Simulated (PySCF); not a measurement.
# What PBE and B3LYP cost for C5H12O5

C5H12O5 (SMILES OCC(O)C(O)C(O)CO) has 22 atoms, and is taken here as neutral and with spin multiplicity 1. An NMR calculation at the B3LYP/pcSseg-1 level (230 basis functions) needed 1.9 min in PySCF, on 1 thread of an Intel Xeon at 2.3 GHz.

Neighbour distances: C–O 1.40 to 1.42 Å, C–C 1.53 to 1.54 Å, O–H 0.96 to 0.97 Å, C–H 1.09 to 1.10 Å. NMR calculations, run with PySCF 2.14.0 (with in-house routines). Settings: pcSseg-1 (230 functions); density fitting. Each one ran with 1 thread of an Intel Xeon at 2.3 GHz.
- PBE: 3.1 min; mean C shielding 108.5 ppm, mean H shielding 28.54 ppm, HOMO–LUMO gap 5.87 eV
- B3LYP: 1.9 min; mean C shielding 108.9 ppm, mean H shielding 28.73 ppm, HOMO–LUMO gap 7.82 eV
- PBE0: 1.9 min; mean C shielding 116.1 ppm, mean H shielding 28.65 ppm, HOMO–LUMO gap 8.46 eV

No ratio to PBE is drawn for B3LYP or PBE0, because of possibly different loads on the hosts. A busy host probably lengthened the runs of PBE, B3LYP and PBE0.

Times are wall-clock times, each measured once on a shared host, where other jobs can slow it. The results hold for the settings shown, and need not be converged.
